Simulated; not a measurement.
# The cost of calculations on GeSi2N2H8

GeSi2N2H8 (SMILES [SiH3][NH][Ge][NH][SiH3]) has 13 atoms, and is taken here as neutral and with spin multiplicity 1. A run at the CCSD(T)/def2-SVP level (136 basis functions) finished in 33 s, on 2 threads of an Arm Neoverse V1. Every run below took under a minute.

Neighbour distances: Ge–N 1.84 to 1.86 Å, Si–N 1.74 Å, Si–H 1.49 to 1.50 Å, N–H 1.02 Å. Single points, computed with an electronic-structure code. Hardware for each run: 2 threads of an Arm Neoverse V1.

| Method | Basis | Energy (hartree) | Correlation energy (hartree) | HOMO–LUMO gap (eV) | Dipole (D) | Wall time | Notes |
| --- | --- | --- | --- | --- | --- | --- | --- |
| PBE0 | def2-SVPD (190 functions) | −2769.21085 | – | 5.84 | 1.10 | 10 s | also forces |
| MP2 | def2-TZVPP (306 functions) | −2767.84986 | −0.91342 | – | – | 13 s | 21 frozen orbitals |
| CCSD(T) | def2-SVP (136 functions) | −2767.15938 | −0.83371 | – | – | 33 s | 21 frozen orbitals |

No ratio to PBE0/def2-SVPD is drawn for MP2/def2-TZVPP or CCSD(T)/def2-SVP, since the runs differ in settings.

Another geometry was used too. Neighbour distances: Ge–N 1.84 to 1.86 Å, Si–N 1.73 Å, Si–H 1.47 Å, N–H 1.01 Å. Single point, run with an electronic-structure code. Settings: def2-SVP (136 functions); no search from other starts. r²SCAN-D4 took 3.6 s on 2 threads of an Arm Neoverse V1. Result: energy −2769.71247 hartree, HOMO–LUMO gap 4.40 eV.

The CCSD(T)/def2-SVP run was launched with `dft run input.yaml --threads 2 --pin off --max-ram 6090MiB --events-out events.jsonl --progress --plain --runs-dir runs`.

Times are wall-clock times, each measured once on a shared host, where other jobs can slow it. The program was a development build of December 2026, and later builds may differ in speed. Unless noted, its times include a search for a lower state from other starts. The results hold for the settings shown, and need not be converged.
